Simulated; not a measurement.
# CH4ClNOSSi: results and run times by method

CH4ClNOSSi (SMILES O[Si]1(Cl)NCS1) has 10 atoms, and is taken here as neutral and with spin multiplicity 3, which need not be its ground state. A run at the BHLYP/aug-cc-pVTZ level (380 basis functions) took 53 s, on 4 threads of an Arm Neoverse V2. Every run below took under a minute.

Neighbour distances include: Si–Cl 2.06 Å, Si–S 2.11 Å, Si–O 1.63 Å, C–S 1.85 Å. Single points, run with an electronic-structure code. Settings: unrestricted. Each run used 4 threads of an Arm Neoverse V2.
- BHLYP (aug-cc-pVTZ, 380 functions): 53 s; energy −1318.36266 hartree
- ωB97 (def2-TZVPD, 285 functions): 39 s; energy −1318.40433 hartree
- ωB97X-V (cc-pVTZ-DK, 248 functions; density fitting; also forces): 50 s; energy −1321.43323 hartree, dipole 1.39 D

No ratio to BHLYP/aug-cc-pVTZ is drawn for ωB97/def2-TZVPD or ωB97X-V/cc-pVTZ-DK, since the runs differ in settings.

The BHLYP/aug-cc-pVTZ run was launched with `dft run in.yaml --threads 4 --pin off --events-out ev --progress --plain --max-ram 10444MiB`.

Times are wall-clock times, each measured once on a shared host, where other jobs can slow it. The program was a development build of December 2026, and later builds may differ in speed. Unless noted, its times include a search for a lower state from other starts. Results belong to these settings; their convergence is not shown here.
